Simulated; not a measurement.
# The cost of calculations on C3H8BF3S

C3H8BF3S (SMILES C[S+](C)[BH2-]C(F)(F)F) has 16 atoms, and is taken here as neutral and with spin multiplicity 1. A run at the CCSD(T)/def2-SVP level (156 basis functions) took 65 s, on 4 threads of an Arm Neoverse V1. Every run below took under five minutes.

Neighbour distances include: C–S 1.82 Å, B–S 1.97 Å, C–F 1.35 to 1.37 Å, B–C 1.61 Å. Single points, run with an electronic-structure code. Hardware for each run: 4 threads of an Arm Neoverse V1.

| Method | Basis | Energy (hartree) | Correlation energy (hartree) | Wall time | Notes |
| --- | --- | --- | --- | --- | --- |
| MP2 | def2-TZVPP (371 functions) | −840.56149 | −1.56451 | 13 s | 12 frozen orbitals |
| CCSD(T) | def2-SVP (156 functions) | −839.63588 | −1.31226 | 65 s | 12 frozen orbitals |

No ratio is drawn from the two times, since the runs differ in settings.

Another geometry was used too. Neighbour distances include: C–S 1.82 Å, B–S 1.96 Å, C–F 1.35 to 1.37 Å, B–C 1.63 Å. Single point, run with an electronic-structure code. Settings: def2-SVP (156 functions); no search from other starts. r²SCAN-D4 took 2.3 s on 4 threads of an Arm Neoverse V1. Result: energy −841.01693 hartree.

The CCSD(T)/def2-SVP run was launched with `dft run input.yaml --threads 4 --pin off --max-ram 7830MiB --events-out events.jsonl --progress --plain --runs-dir runs`.

Each time is the wall time of a single run on a shared host, where other jobs can slow it. The times of the program are those of a development build of December 2026. Unless noted, its times include a search for a lower state from other starts. The results hold for the settings shown, and need not be converged.
